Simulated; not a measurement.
# The cost of calculations on SnGeH3F

SnGeH3F has 6 atoms, and is taken here as neutral and with spin multiplicity 3, which need not be its ground state. A run at the r²SCAN-D4/def2-SVP level (87 basis functions) took 2.7 s, on 1 thread of an Intel Xeon 6975P-C (Granite Rapids). Every run below took under ten seconds.

Neighbour distances: Sn–Ge 2.77 Å, Ge–F 1.82 Å, Sn–H 2.09 to 2.10 Å. No bond of normal length joins SnGeH2F and H, which come within 2.16 Å. Single points, computed with an electronic-structure code. Settings: unrestricted. Each one ran with 1 thread of an Intel Xeon 6975P-C (Granite Rapids).

| Method | Basis | Energy (hartree) | Wall time | Notes |
| --- | --- | --- | --- | --- |
| r²SCAN-D4 | def2-SVP (87 functions) | −2392.52674 | 2.7 s | no search from other starts; core potential |
| HF | STO-3G (53 functions) | −8114.54411 | 1.6 s |  |

No cost ratio is given, since the runs differ in settings. ⟨S²⟩ of the unrestricted determinant reaches 2.19, against 2.00 for a pure spin state.

The r²SCAN-D4/def2-SVP run was launched with `dft run input.yaml --threads 1 --pin off --max-ram 2610MiB --events-out events.jsonl --progress --plain --runs-dir runs`.

Each time is the wall time of a single run on a shared host, where other jobs can slow it. The times of the program are those of a development build of December 2026. Unless noted, its times include a search for a lower state from other starts. The results hold for the settings shown, and need not be converged.
